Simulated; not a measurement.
# In2SiH4 at 2 levels of theory: results, times and hardware

In2SiH4 has 7 atoms, and is taken here as neutral and with spin multiplicity 1. A run at the CCSD(T)/def2-TZVP level (161 basis functions) finished in 19 s, on 2 threads of an Intel Xeon 6975P-C (Granite Rapids).

Neighbour distances: In–In 3.01 Å, In–Si 2.68 Å, In–H 2.09 to 2.10 Å, Si–H 1.50 Å. Single points, run with an electronic-structure code. Settings: core potential. Each one ran with 2 threads of an Intel Xeon 6975P-C (Granite Rapids).

| Method | Basis | Energy (hartree) | Correlation energy (hartree) | HOMO–LUMO gap (eV) | Dipole (D) | Wall time | Notes |
| --- | --- | --- | --- | --- | --- | --- | --- |
| PBE0 | def2-TZVPD (191 functions) | −672.04654 | – | 2.70 | 2.62 | 4.5 s | also forces |
| CCSD(T) | def2-TZVP (161 functions) | −670.40358 | −0.72112 | – | – | 19 s | 13 frozen orbitals |

No cost ratio is given, since the runs differ in settings.

The CCSD(T)/def2-TZVP run was launched with `dft run input.yaml --threads 2 --pin off --max-ram 4350MiB --events-out events.jsonl --progress --plain --runs-dir runs`.

Each time is the wall time of a single run on a host shared with other jobs, which makes it rough. The program was a development build of December 2026, and later builds may differ in speed. Unless noted, its times include a search for a lower state from other starts. The results hold for the settings shown, and need not be converged.
